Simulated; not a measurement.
LiBHF: results and run times by method

LiBHF (SMILES [Li][BH]F) has 4 atoms, and is taken here as neutral and with spin multiplicity 3, which need not be its ground state. A run at the PBE0/def2-TZVPD level (103 basis functions) needed 6.9 s, on 1 thread of an Arm Neoverse V1. Every run below took under ten seconds.

Neighbour distances: B–F 1.34 Å, Li–B 2.23 Å, B–H 1.24 Å. Single point, run with an electronic-structure code. Settings: def2-TZVPD (103 functions); unrestricted. PBE0 took 6.9 s on 1 thread of an Arm Neoverse V1. Result: energy −132.64401 hartree.

Another geometry was used too. Neighbour distances: B–F 1.35 Å, Li–B 2.24 Å, B–H 1.24 Å. Single point, run with an electronic-structure code. Settings: def2-SVP (42 functions); unrestricted; no search from other starts. r²SCAN-D4 took 1.6 s on 1 thread of an Arm Neoverse V1. Result: energy −132.57161 hartree.

The PBE0/def2-TZVPD run was launched with:
    dft run input.yaml --threads 1 --pin off --max-ram 2610MiB --events-out events.jsonl --progress --plain --runs-dir runs

Each time is the wall time of a single run on a shared host, where other jobs can slow it. The times of the program are those of a development build of December 2026. Unless noted, its times include a search for a lower state from other starts. Results belong to these settings; their convergence is not shown here.
